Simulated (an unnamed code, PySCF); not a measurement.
# How long does CCSD(T) take for C3H8SSi?

C3H8SSi (SMILES S[SiH]1CCC1) has 13 atoms, and is taken here as neutral and with spin multiplicity 1. A run at the CCSD(T)/def2-SVP level (118 basis functions) needed 13 s in the unnamed code, on 2 threads of an Arm Neoverse V1.

Neighbour distances include: Si–S 2.15 Å, Si–C 1.89 Å, C–C 1.55 Å, S–H 1.35 Å. NMR calculations, computed with PySCF 2.14.0 (with in-house routines). Settings: pcSseg-1 (139 functions); density fitting.

| Method | Mean C shielding (ppm) | Mean H shielding (ppm) | HOMO–LUMO gap (eV) |
| --- | --- | --- | --- |
| LDA | 158.5 | 28.62 | 5.49 |
| PBE | 157.6 | 29.09 | 5.54 |
| B3LYP | 157.4 | 29.41 | 7.15 |
| PBE0 | 163.9 | 29.25 | 7.66 |

Another geometry was used too. Neighbour distances include: Si–S 2.16 Å, Si–C 1.90 Å, C–C 1.56 Å, S–H 1.35 Å. Single points, run with the unnamed code. Each one ran with 2 threads of an Arm Neoverse V1.

| Method | Basis | Energy (hartree) | Correlation energy (hartree) | Wall time | Notes |
| --- | --- | --- | --- | --- | --- |
| MP2 | def2-TZVPP (289 functions) | −805.62237 | −0.81552 | 8.7 s | 13 frozen orbitals |
| CCSD(T) | def2-SVP (118 functions) | −805.17502 | −0.73942 | 13 s | 13 frozen orbitals |

No ratio is drawn from the two times, since the runs differ in settings.

Another geometry was used too. Neighbour distances include: Si–S 2.15 Å, Si–C 1.91 Å, C–C 1.54 Å, S–H 1.32 Å. Single point, run with the unnamed code. Settings: def2-SVP (118 functions); no search from other starts. r²SCAN-D4 took 2.7 s on 2 threads of an Arm Neoverse V1. Result: energy −806.40103 hartree.

The CCSD(T)/def2-SVP run was launched with `dft run input.yaml --threads 2 --pin off --max-ram 4350MiB --events-out events.jsonl --progress --plain --runs-dir runs`.

Each time is the wall time of a single run on a host shared with other jobs, which makes it rough. The unnamed code was a development build of December 2026, and later builds may differ in speed. Unless noted, its times include a search for a lower state from other starts. Results belong to these settings; their convergence is not shown here.
